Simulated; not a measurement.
Timings for C2HNaP2: HF and r²SCAN

C2HNaP2 has 6 atoms, and is taken here as neutral and with spin multiplicity 1. A run at the r²SCAN-D4/def2-SVP level (84 basis functions) took 5.7 s, on 1 thread of an Intel Xeon at 2.5 GHz (Skylake/Cascade Lake). Every run below took under ten seconds.

Neighbour distances include: P–P 2.16 Å, Na–P 2.69 to 2.88 Å, C–P 1.75 to 1.96 Å, Na–C 2.29 to 2.61 Å. Single points, run with an electronic-structure code. Hardware for each run: 1 thread of an Intel Xeon at 2.5 GHz (Skylake/Cascade Lake).

Method     Basis                    Energy (hartree)  Wall time  Notes
r²SCAN-D4  def2-SVP (84 functions)  −921.24738        5.7 s      no search from other starts
HF         STO-3G (38 functions)    −908.87323        0.74 s

No cost ratio is given, since the runs differ in settings.

The r²SCAN-D4/def2-SVP run was launched with:
    dft run input.yaml --threads 1 --pin off --max-ram 2610MiB --events-out events.jsonl --progress --plain --runs-dir runs

Times are wall-clock times, each measured once on a host shared with other jobs, which makes it rough. The program was a development build of December 2026, and later builds may differ in speed. Unless noted, its times include a search for a lower state from other starts. Results belong to these settings; their convergence is not shown here.
